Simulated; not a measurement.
What PBEsol and r²SCAN cost for SbS24I3

The system is a periodic cell of composition SbS24I3. A run at the r²SCAN level (28 atoms, 6×6×6 k mesh) took 21 min, on 8 threads of an Intel Xeon at 2.5 GHz (Skylake/Cascade Lake).

Cell: 28 atoms, space group R3m, edges of 14.284 Å, angles of 119°, 27.59 Å³ per atom. Single points, run with an electronic-structure code. Settings: a 6×6×6 k mesh; no spin polarisation. Each one ran with 8 threads of an Intel Xeon at 2.5 GHz (Skylake/Cascade Lake).

Method  Basis        Gap (eV)  Pressure (GPa)  Largest force (eV/Å)  Wall time  Notes
PBEsol  PAW, 420 eV  2.15      –               –                     3.3 min    started from an earlier run; also analysis of states
r²SCAN  PAW, 500 eV  2.51      0.5             0.171                 21 min     also forces, stress, bands on a path, DOS, populations and fields on a grid

No cost ratio is given, since the runs differ in settings.

The r²SCAN run was launched with:
    dft run input.yaml --threads 8 --pin off --max-ram 22528MiB --backend cpu --events-out ev --progress --plain --runs-dir out

Times are wall-clock times, each measured once on a host shared with other jobs, which makes it rough. The program was a development build of December 2026, and later builds may differ in speed. Gaps are read on the k mesh, which can miss the band edges. The results hold for the settings shown, and need not be converged.
